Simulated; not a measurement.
AlC215 at 2 levels of theory: results, times and hardware

The system is a supercell of composition AlC215 with a charge of −1 per cell. A run at the HSE06 level (216 atoms, 1×1×1 shifted k mesh) finished in 86 s, on one NVIDIA GB300 GPU and 8 threads of an Arm Neoverse V2. Every run below took under five minutes.

Cell: 216 atoms, edges of 10.661 Å, angles of 90°, 5.61 Å³ per atom. Single point with forces, populations and analysis of states, computed with an electronic-structure code. Settings: plane waves to 420 eV with PAW; a 1×1×1 shifted k mesh; no spin polarisation; symmetry off. HSE06 took 86 s on one NVIDIA GB300 GPU and 8 threads of an Arm Neoverse V2. Result: gap 5.42 eV, largest force 0.232 eV/Å.

Starting cell: 216 atoms, edges of 10.661 Å, angles of 90°, 5.61 Å³ per atom. Its atoms' positions may differ from those above. Relaxation of the atoms, computed with an electronic-structure code. Further output: populations. Settings: plane waves to 420 eV with PAW; a 1×1×1 shifted k mesh; no spin polarisation; symmetry off. PBEsol took 15 s on one NVIDIA GB300 GPU and 8 threads of an Arm Neoverse V2. Result: gap 4.04 eV.

The HSE06 run was launched with:
    dft run in.yaml --threads 8 --pin off --max-ram 118750MiB --runs-dir r --events-out ev --progress --plain --backend cuda --devices 0,

Each time is the wall time of a single run on a host shared with other jobs, which makes it rough. Other jobs may have used the GPU too. The program was a development build of December 2026, and later builds may differ in speed. Gaps lie between the cell's highest filled and lowest empty level on the k mesh. Results belong to these settings; their convergence is not shown here.
